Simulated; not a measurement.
# GaAlH3OCl at 2 levels of theory: results, times and hardware

GaAlH3OCl has 7 atoms, and is taken here with a charge of +1 and with spin multiplicity 2. A run at the r²SCAN-D4/def2-SVP level (97 basis functions) needed 3.3 s, on 2 threads of an Arm Neoverse V2. Every run below took under ten seconds.

Neighbour distances include: Ga–O 2.13 Å, Al–Cl 2.22 Å, Al–O 1.81 Å, Cl–H 1.29 Å. Single points, computed with an electronic-structure code. Settings: unrestricted. Hardware for each run: 2 threads of an Arm Neoverse V2.

| Method | Basis | Energy (hartree) | Wall time | Notes |
| --- | --- | --- | --- | --- |
| r²SCAN-D4 | def2-SVP (97 functions) | −2703.64112 | 3.3 s | no search from other starts |
| HF | STO-3G (44 functions) | −2669.95547 | 4.2 s |  |

No ratio is drawn from the two times, since the runs differ in settings. ⟨S²⟩ of the unrestricted determinant reaches 1.75, against 0.75 for a pure spin state.

The r²SCAN-D4/def2-SVP run was launched with `dft run input.yaml --threads 2 --pin off --max-ram 4350MiB --events-out events.jsonl --progress --plain --runs-dir runs`.

Each time is the wall time of a single run on a host shared with other jobs, which makes it rough. The program was a development build of December 2026, and later builds may differ in speed. Unless noted, its times include a search for a lower state from other starts. Results belong to these settings; their convergence is not shown here.
